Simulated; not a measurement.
# The cost of calculations on Ga32As31Se

The system is a supercell of composition Ga32As31Se. A run at the HSE06 level (64 atoms, 1×1×1 shifted k mesh) needed 89 s, on one NVIDIA GB200 GPU and 8 threads of an Arm Neoverse V2.

Cell: 64 atoms, edges of 11.320 Å, angles of 90°, 22.67 Å³ per atom. Single points with forces, populations and analysis of states, computed with an electronic-structure code. Settings: a 1×1×1 shifted k mesh; spin-polarised; symmetry off. Hardware for each run: one NVIDIA GB200 GPU and 8 threads of an Arm Neoverse V2.
- r²SCAN (plane waves to 500 eV with PAW): 9.9 s; gap 0.10 eV, largest force 0.040 eV/Å, net moment 0.98 μB
- HSE06 (plane waves to 420 eV with PAW): 89 s; largest force 0.032 eV/Å

No ratio is drawn from the two times, since the runs differ in settings. At one k point in this cell, the results of HSE06 may be off.

The HSE06 run was launched with `dft run in.yaml --threads 8 --pin off --max-ram 118750MiB --runs-dir r --events-out ev --progress --plain --backend cuda --devices 0, --max-vram 170GiB`.

Times are wall-clock times, each measured once on a shared host, where other jobs can slow it. Other jobs may have used the GPU too. The program was a development build of December 2026, and later builds may differ in speed. With spin, its times can include a search for a lower state. Gaps lie between the cell's highest filled and lowest empty level on the k mesh. The results hold for the settings shown, and need not be converged.
